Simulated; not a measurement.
# Timings for ScGa7N8: PBE, r²SCAN and more

The system is a crystal of composition ScGa7N8. A relaxation of cell and atoms at the r²SCAN level (16 atoms, 4×4×4 k mesh) finished in 39 s, on 8 threads of an Intel Xeon 6975P-C (Granite Rapids).

Starting cell: 16 atoms, space group Fmm2, edges of 6.123, 6.123 and 6.468 Å, angles of 105.3°, 105.3° and 116.2°, 11.77 Å³ per atom. Relaxations of cell and atoms, computed with an electronic-structure code. Settings: a 4×4×4 k mesh; no spin polarisation. Each one ran with 8 threads of an Intel Xeon 6975P-C (Granite Rapids).
- PBE (plane waves to 420 eV with PAW (an earlier set)): 22 s; relaxed volume 11.79 Å³/atom, gap 1.02 eV
- PBEsol (plane waves to 420 eV with PAW (an earlier set)): 17 s; relaxed volume 11.34 Å³/atom, gap 1.25 eV
- r²SCAN (plane waves to 600 eV with PAW (an earlier set)): 39 s; relaxed volume 11.36 Å³/atom, gap 1.71 eV

No ratio to PBE is drawn for r²SCAN, since the runs differ in settings.

The r²SCAN run was launched with `dft run input.yaml --threads 8 --pin off --max-ram 24576MiB --backend cpu --events-out ev --progress --plain --runs-dir out`.

Each time is the wall time of a single run on a host shared with other jobs, which makes it rough. The times of the program are those of a development build of December 2026. Gaps are read on the k mesh, which can miss the band edges. The results hold for the settings shown, and need not be converged.
